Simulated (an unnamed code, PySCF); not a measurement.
# How long does CCSD(T) take for AlSiNH6?

AlSiNH6 (SMILES [AlH2][NH][SiH3]) has 9 atoms, and is taken here as neutral and with spin multiplicity 1. A run at the CCSD(T)/def2-TZVPP level (199 basis functions) finished in 40 s in the unnamed code, on 2 threads of an Arm Neoverse V1.

Neighbour distances include: Si–N 1.73 Å, Al–N 1.78 Å, Si–H 1.49 Å, Al–H 1.58 Å. Single points, computed with the unnamed code. Hardware for each run: 2 threads of an Arm Neoverse V1.

| Method | Basis | Energy (hartree) | Correlation energy (hartree) | HOMO–LUMO gap (eV) | Dipole (D) | Wall time | Notes |
| --- | --- | --- | --- | --- | --- | --- | --- |
| LDA | def2-TZVPP (199 functions) | −587.64002 | – | 4.67 | – | 1.3 s |  |
| BLYP-D4 | def2-TZVPP (199 functions) | −590.34770 | – | 4.75 | – | 2.2 s |  |
| B97M-V | def2-TZVPP (199 functions) | −590.22707 | – | 5.24 | – | 8.5 s |  |
| r²SCAN-D4 | def2-TZVPP (199 functions) | −590.27435 | – | 5.39 | 0.95 | 5.0 s | also forces |
| CAM-B3LYP-D4 | def2-TZVPP (199 functions) | −590.35550 | – | 9.09 | – | 3.5 s |  |
| HSE06-D4 | def2-TZVPP (199 functions) | −590.04010 | – | 6.03 | – | 3.2 s |  |
| PBE0-D4 | def2-TZVPP (199 functions) | −590.05672 | – | 6.80 | – | 2.9 s |  |
| PBE-QIDH | def2-TZVPP (199 functions) | −589.87530 | – | – | – | 5.5 s | 11 frozen orbitals |
| MP2 | def2-QZVPP (377 functions) | −589.36230 | −0.45604 | – | – | 18 s | 11 frozen orbitals |
| RPA@PBE | def2-TZVPP (199 functions) | −589.62521 | −0.78188 | – | – | 5.0 s | 11 frozen orbitals |
| CCSD(T) | def2-TZVPP (199 functions) | −589.37004 | −0.48355 | – | – | 40 s | 11 frozen orbitals |

With matching settings and hardware, PBE-QIDH/def2-TZVPP took about 4.2 times as long as LDA/def2-TZVPP, RPA@PBE/def2-TZVPP about 3.9 times and CCSD(T)/def2-TZVPP about 30 times. No ratio to LDA/def2-TZVPP is drawn for r²SCAN-D4/def2-TZVPP or MP2/def2-QZVPP, since the runs differ in settings.

Another geometry was used too. Neighbour distances include: Si–N 1.74 Å, Al–N 1.79 Å, Si–H 1.49 to 1.50 Å, Al–H 1.58 to 1.59 Å. NMR calculations, computed with PySCF 2.14.0 (with in-house routines). Settings: pcSseg-2 (206 functions); density fitting. Each run used 1 thread of an Arm Neoverse V1.

| Method | Mean H shielding (ppm) | HOMO–LUMO gap (eV) |
| --- | --- | --- |
| PBE | 26.78 | 4.72 |
| B3LYP | 27.24 | 6.29 |

The CCSD(T)/def2-TZVPP run was launched with `dft run in.yaml --threads 2 --pin off --events-out ev --progress --plain --max-ram 4352MiB`.

Each time is the wall time of a single run on a shared host, where other jobs can slow it. The unnamed code was a development build of December 2026, and later builds may differ in speed. Unless noted, its times include a search for a lower state from other starts. The results hold for the settings shown, and need not be converged.
